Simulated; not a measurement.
# C5H4O3 at 3 levels of theory: results, times and hardware

C5H4O3 (SMILES O=CC1=CC(=O)CO1) has 12 atoms, and is taken here as neutral and with spin multiplicity 1. A run at the CCSD(T)/def2-SVP level (132 basis functions) needed 15 s, on 2 threads of an Intel Xeon 6975P-C (Granite Rapids). Every run below took under a minute.

Neighbour distances: C–O 1.20 to 1.42 Å, C–C 1.35 to 1.53 Å, C–H 1.09 to 1.12 Å. Single points, computed with an electronic-structure code. Each run used 2 threads of an Intel Xeon 6975P-C (Granite Rapids).

| Method | Basis | Energy (hartree) | Correlation energy (hartree) | Wall time | Notes |
| --- | --- | --- | --- | --- | --- |
| MP2 | def2-TZVPP (304 functions) | −417.84209 | −1.45714 | 9.0 s | 8 frozen orbitals |
| CCSD(T) | def2-SVP (132 functions) | −417.15173 | −1.25554 | 15 s | 8 frozen orbitals |

No cost ratio is given, since the runs differ in settings.

Another geometry was used too. Neighbour distances: C–O 1.20 to 1.42 Å, C–C 1.36 to 1.53 Å, C–H 1.07 to 1.10 Å. Single point, run with an electronic-structure code. Settings: def2-SVP (132 functions); no search from other starts. r²SCAN-D4 took 1.4 s on 2 threads of an Intel Xeon 6975P-C (Granite Rapids). Result: energy −418.03717 hartree, HOMO–LUMO gap 2.50 eV.

The CCSD(T)/def2-SVP run was launched with `dft run input.yaml --threads 2 --pin off --max-ram 5220MiB --events-out events.jsonl --progress --plain --runs-dir runs`.

Times are wall-clock times, each measured once on a shared host, where other jobs can slow it. The program was a development build of December 2026, and later builds may differ in speed. Unless noted, its times include a search for a lower state from other starts. Results belong to these settings; their convergence is not shown here.
